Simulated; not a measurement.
# C2H4N: results and run times by method

C2H4N has 7 atoms, and is taken here with a charge of +1 and with spin multiplicity 1. A run at the CCSD(T)/def2-TZVPP level (149 basis functions) needed 13 s, on 2 threads of an Arm Neoverse V1. Every run below took under a minute.

Neighbour distances: C–N 1.25 Å, C–C 1.28 Å, N–H 1.02 Å, C–H 1.09 Å. Single points, computed with an electronic-structure code. Settings: def2-TZVPP (149 functions). Each one ran with 2 threads of an Arm Neoverse V1.

| Method | Energy (hartree) | Correlation energy (hartree) | HOMO–LUMO gap (eV) | Wall time | Notes |
| --- | --- | --- | --- | --- | --- |
| PBE-D4 | −132.93069 | – | – | 1.1 s |  |
| r²SCAN-D4 | −133.01720 | – | – | 2.3 s |  |
| B3LYP-D4 | −133.10635 | – | – | 1.5 s |  |
| PBE0-D4 | −132.93711 | – | 7.56 | 1.4 s |  |
| ωB97M-V | −133.03763 | – | – | 4.5 s |  |
| CCSD(T) | −132.81335 | −0.54475 | – | 13 s | 3 frozen orbitals |

With matching settings and hardware, r²SCAN-D4 took about 2.2 times as long as PBE-D4, ωB97M-V about 4.2 times and CCSD(T) about 12 times.

The CCSD(T) run was launched with `dft run in.yaml --threads 2 --pin off --events-out ev --progress --plain --max-ram 4352MiB`.

Each time is the wall time of a single run on a host shared with other jobs, which makes it rough. The program was a development build of December 2026, and later builds may differ in speed. Unless noted, its times include a search for a lower state from other starts. The results hold for the settings shown, and need not be converged.
